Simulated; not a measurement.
# Timings for C2H5FMg: PBE, CCSD(T) and more

C2H5FMg (SMILES C[CH2][Mg][F]) has 9 atoms, and is taken here as neutral and with spin multiplicity 1. A run at the CCSD(T)/cc-pVDZ level (85 basis functions) needed 29 s, on 1 thread of an Arm Neoverse V2.

Neighbour distances: Mg–F 1.76 Å, Mg–C 2.09 Å, C–C 1.53 Å, C–H 1.09 to 1.10 Å. Single points, computed with an electronic-structure code. Settings: cc-pVDZ (85 functions). Hardware for each run: 1 thread of an Arm Neoverse V2.

| Method | Energy (hartree) | Correlation energy (hartree) | HOMO–LUMO gap (eV) | Wall time | Notes |
| --- | --- | --- | --- | --- | --- |
| PBE | −378.85684 | – | 4.08 | 6.3 s |  |
| revPBE | −379.09052 | – | 4.11 | 6.3 s |  |
| r²SCAN | −379.07709 | – | 4.67 | 13 s |  |
| HF | −377.75136 | – | 11.01 | 2.3 s |  |
| B3LYP | −379.22040 | – | 5.49 | 7.2 s |  |
| PBE0 | −378.89594 | – | 5.98 | 7.5 s |  |
| ωB97M-V | −379.10754 | – | 9.54 | 75 s |  |
| MP2 | −378.27274 | −0.52138 | – | 2.8 s | 4 frozen orbitals |
| CCSD(T) | −378.31924 | −0.56787 | – | 29 s | 4 frozen orbitals |

With matching settings and hardware, r²SCAN took about 2.0 times as long as PBE, ωB97M-V about 12 times and MP2 about 0.44 times. A ratio under one can come from fewer iterations or a quieter host. No ratio to PBE is drawn for CCSD(T), since the runs differ in settings. MP2 gives 92 % of the correlation energy of CCSD(T).

The CCSD(T) run was launched with `dft run molecule.yaml --threads 1 --pin off --max-ram 2610MiB --events-out events.jsonl --progress --plain --runs-dir runs`.

Times are wall-clock times, each measured once on a host shared with other jobs, which makes it rough. The program was a development build of December 2026, and later builds may differ in speed. Unless noted, its times include a search for a lower state from other starts. The results hold for the settings shown, and need not be converged.
